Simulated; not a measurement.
# What PBE and r²SCAN cost for Au2HgBr3

The system is a crystal of composition Au2HgBr3. A run at the r²SCAN level (6 atoms, 12×12×4 k mesh) needed 3.1 min, on 1 thread of an Arm Neoverse N1.

Starting cell: 6 atoms, space group P-6m2, edges of 4.718, 4.718 and 10.706 Å, angles of 90°, 90° and 120°, 34.39 Å³ per atom. Relaxation of cell and atoms, computed with an electronic-structure code. Settings: plane waves to 420 eV with PAW; a 3×3×1 k mesh; no spin polarisation. PBE took 44 s on 1 thread of an Arm Neoverse N1. Result: relaxed volume 32.70 Å³/atom, no gap.

Another cell: 6 atoms, space group P-6m2, edges of 4.487, 4.487 and 11.208 Å, angles of 90°, 90° and 120°, 32.57 Å³ per atom. Single point with forces and stress, run with an electronic-structure code. Settings: plane waves to 500 eV with PAW; a 12×12×4 k mesh; no spin polarisation. r²SCAN took 3.1 min on 1 thread of an Arm Neoverse N1. Result: no gap, pressure −1.2 GPa, largest force 0.075 eV/Å.

The r²SCAN run was launched with `dft run input.yaml --threads 1 --pin off --max-ram 2560MiB --backend cpu --events-out ev --progress --plain --runs-dir out`.

Each time is the wall time of a single run on a shared host, where other jobs can slow it. The times of the program are those of a development build of December 2026. The 3×3×1 mesh is coarse, and a denser one would cost more. The results hold for the settings shown, and need not be converged.
